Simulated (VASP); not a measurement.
# What PBEsol and r²SCAN cost for AgNO3

The system is a crystal of composition AgNO3. A run at the r²SCAN level (10 atoms, 6×6×6 k mesh) needed 15 min in VASP, with 1 MPI rank on an Intel Xeon.

Cell: 10 atoms, space group R3c, edges of 5.160, 5.160 and 6.278 Å, angles of 65.7°, 65.7° and 60°, 12.74 Å³ per atom. Single points with forces and stress, computed with VASP 6.6.1. Settings: a 6×6×6 k mesh; no spin polarisation. Each one ran with 1 MPI rank on an Intel Xeon.

| Method | Basis | Gap (eV) | Pressure (GPa) | Largest force (eV/Å) | Wall time |
| --- | --- | --- | --- | --- | --- |
| PBEsol | PAW (Ag, N, O), 600 eV | 1.74 | −2.5 | 1.087 | 2.8 min |
| r²SCAN | PAW (Ag, N, O), 660 eV | 2.11 | −2.2 | 1.153 | 15 min |

No ratio is drawn from the two times, since the runs differ in settings. The forces show that the atoms are well away from equilibrium. The time of r²SCAN includes a first step with PBE, which took 4.4 min.

Each step of the r²SCAN run was launched with `mpirun -np 1 vasp_std > vasp.out`.

Each time is the wall time of a single run on a host shared with other jobs, which makes it rough. Gaps are read on the k mesh, which can miss the band edges. The results hold for the settings shown, and need not be converged.
